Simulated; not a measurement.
# C3H11BO: results and run times by method

C3H11BO (SMILES C[OH+][BH-](C)C) has 16 atoms, and is taken here as neutral and with spin multiplicity 1. A run at the CCSD(T)/def2-TZVPP level (309 basis functions) took 10 min, on 4 threads of an AMD EPYC 7B13 (Zen 3).

Neighbour distances include: C–O 1.43 Å, B–O 1.71 Å, B–C 1.60 Å, O–H 0.96 Å. Single points, computed with an electronic-structure code. Each one ran with 4 threads of an AMD EPYC 7B13 (Zen 3).

| Method | Basis | Energy (hartree) | Correlation energy (hartree) | HOMO–LUMO gap (eV) | Dipole (D) | Wall time | Notes |
| --- | --- | --- | --- | --- | --- | --- | --- |
| BLYP-D4 | def2-TZVPP (309 functions) | −221.00278 | – | 5.52 | – | 2.2 s |  |
| revPBE-D4 | def2-TZVPP (309 functions) | −221.05194 | – | 5.66 | – | 2.2 s |  |
| B97M-V | def2-TZVPP (309 functions) | −221.08556 | – | 6.21 | – | 7.5 s |  |
| r²SCAN-D4 | def2-TZVPP (309 functions) | −220.96200 | – | 6.50 | 4.07 | 4.5 s | also forces |
| HSE06-D4 | def2-TZVPP (309 functions) | −220.81698 | – | 7.08 | – | 3.4 s |  |
| LC-ωPBE | def2-TZVPP (309 functions) | −220.96456 | – | 12.80 | – | 2.7 s |  |
| PBE0-D4 | def2-TZVPP (309 functions) | −220.83129 | – | 7.86 | – | 3.0 s |  |
| PBE-QIDH | def2-TZVPP (309 functions) | −220.79709 | – | – | – | 6.0 s | 5 frozen orbitals |
| MP2 | def2-QZVPP (615 functions) | −220.61031 | −0.97057 | – | – | 35 s | 5 frozen orbitals |
| RPA@PBE | def2-TZVPP (309 functions) | −221.11628 | −1.53695 | – | – | 7.5 s | 5 frozen orbitals |
| CCSD(T) | def2-TZVPP (309 functions) | −220.63143 | −1.00235 | – | – | 10 min | 5 frozen orbitals |

On like hardware and at like settings, PBE-QIDH/def2-TZVPP took about 2.7 times as long as BLYP-D4/def2-TZVPP, RPA@PBE/def2-TZVPP about 3.4 times and CCSD(T)/def2-TZVPP about 270 times. No ratio to BLYP-D4/def2-TZVPP is drawn for r²SCAN-D4/def2-TZVPP or MP2/def2-QZVPP, since the runs differ in settings.

The CCSD(T)/def2-TZVPP run was launched with `dft run in.yaml --threads 4 --pin off --events-out ev --progress --plain --max-ram 10444MiB`.

Each time is the wall time of a single run on a host shared with other jobs, which makes it rough. The program was a development build of December 2026, and later builds may differ in speed. Unless noted, its times include a search for a lower state from other starts. Results belong to these settings; their convergence is not shown here.
